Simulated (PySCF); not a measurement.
# How long does G₀W₀@PBE0 take for VN2H3Cl2?

The system is VN2H3Cl2 in a periodic box. A run at the G₀W₀@PBE0 level (8 atoms, 1×1×1 k mesh) took 1.9 min in PySCF, on 2 threads of an Intel Xeon at 2.7 GHz, building on an earlier run. Every run below took under five minutes.

Cell: 8 atoms, edges of 12.000, 13.000 and 13.000 Å, angles of 90°. Single points, computed with PySCF 2.14.0. Settings: Gaussian basis 6-31g* (all-electron); a 1×1×1 k mesh; no spin polarisation; integrals read from an earlier run. Each one ran with 2 threads of an Intel Xeon at 2.7 GHz.

| Method | Gap (eV) | Correlation energy (eV/atom) | Wall time | Notes |
| --- | --- | --- | --- | --- |
| RPA@PBE | – | −5.236 | 2.0 min | 17 frozen bands; time includes a second solve with a finite-size correction |
| G₀W₀@PBE0 | 8.65 | – | 1.9 min | 17 frozen bands |

No ratio is drawn from the two times, because of a start from an earlier run. The 8.65 eV of G₀W₀@PBE0 is a quasiparticle gap; its starting point has 5.31 eV.

The G₀W₀@PBE0 run was launched with `OMP_NUM_THREADS=2 python -u run.py > log`.

Times are wall-clock times, each measured once on a shared host, where other jobs can slow it. Gaps lie between the cell's highest filled and lowest empty level on the k mesh. Results belong to these settings; their convergence is not shown here.
